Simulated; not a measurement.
The cost of calculations on K3I2

K3I2 has 5 atoms, and is taken here as neutral and with spin multiplicity 2. A run at the CCSD(T)/def2-SVP level (124 basis functions) took 89 s, on 4 threads of an Arm Neoverse V2, building on an earlier run. Every run below took under five minutes.

Neighbour distances: K–I 3.25 to 3.49 Å, K–K 4.25 to 4.38 Å. Single points, run with an electronic-structure code. Settings: unrestricted; no search from other starts; core potential; started from an earlier run. Each run used 4 threads of an Arm Neoverse V2.

Method     Basis                      Energy (hartree)  Correlation energy (hartree)  Dipole (D)  Wall time  Notes
LDA        def2-TZVP (199 functions)  −2389.37242       –                             –           3.2 s
PBE-D4     def2-TZVP (199 functions)  −2394.73213       –                             4.31        7.5 s      also forces
B97M-V     def2-TZVP (199 functions)  −2394.92217       –                             –           36 s
r²SCAN-D4  def2-TZVP (199 functions)  −2395.53994       –                             –           20 s
PBE0-D4    def2-TZVP (199 functions)  −2394.93435       –                             –           14 s
PBE-QIDH   def2-TZVP (199 functions)  −2394.33467       –                             –           20 s       23 frozen orbitals
MP2        def2-TZVP (199 functions)  −2392.52282       −1.48599                      –           9.5 s      23 frozen orbitals
CCSD(T)    def2-SVP (124 functions)   −2391.21854       −0.42278                      –           89 s       23 frozen orbitals

No ratio to PBE-D4/def2-TZVP is drawn for the higher levels, since the runs differ in settings.

The CCSD(T)/def2-SVP run was launched with:
    dft run in.yaml --threads 4 --pin off --events-out ev --progress --plain --max-ram 4787MiB

Times are wall-clock times, each measured once on a shared host, where other jobs can slow it. The program was a development build of December 2026, and later builds may differ in speed. The results hold for the settings shown, and need not be converged.
